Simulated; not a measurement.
# How long does RPA@PBE take for C4H16F2FeN4?

C4H16F2FeN4 has 27 atoms, and is taken here with a charge of +1 and with spin multiplicity 6, which need not be its ground state. A run at the RPA@PBE/def2-TZVP level (451 basis functions) finished in 9.5 s, on one NVIDIA H100 GPU and 2 threads of an AMD EPYC 7R13 (Zen 3), building on an earlier run. Every run below took under a minute.

Neighbour distances include: Fe–F 1.84 Å, Fe–N 2.21 to 2.23 Å, C–N 1.48 Å, C–C 1.53 Å. Single points, run with an electronic-structure code. Settings: unrestricted; no search from other starts. Hardware for each run: one NVIDIA H100 GPU and 2 threads of an AMD EPYC 7R13 (Zen 3).

| Method | Basis | Energy (hartree) | Correlation energy (hartree) | Wall time | Notes |
| --- | --- | --- | --- | --- | --- |
| PBE-D4 | def2-TZVP (451 functions) | −1843.77342 | – | 11 s | density fitting; started from an earlier run; also forces |
| r²SCAN-D4 | def2-TZVP (451 functions) | −1844.36741 | – | 8.0 s | density fitting; started from an earlier run |
| HF | STO-3G (84 functions) | −1819.11918 | – | 4.6 s |  |
| HSE06-D4 | def2-TZVP (451 functions) | −1843.78450 | – | 8.0 s | density fitting; started from an earlier run |
| PBE0-D4 | def2-TZVP (451 functions) | −1843.82150 | – | 8.5 s | density fitting; started from an earlier run |
| MP2 | def2-TZVP (451 functions) | −1842.56879 | −2.43202 | 5.5 s | 15 frozen orbitals; started from an earlier run |
| RPA@PBE | def2-TZVP (451 functions) | −1843.80581 | −3.92053 | 9.5 s | 15 frozen orbitals; started from an earlier run |

No ratio to PBE-D4/def2-TZVP is drawn for the higher levels, since the runs differ in settings.

The RPA@PBE/def2-TZVP run was launched with `dft run in.yaml --threads 2 --pin off --events-out ev --progress --plain --max-ram 32768MiB --backend cuda --devices 0, --max-vram 18GiB`.

Times are wall-clock times, each measured once on a host shared with other jobs, which makes it rough. Other jobs may have used the GPU too. The program was a development build of December 2026, and later builds may differ in speed. Results belong to these settings; their convergence is not shown here.
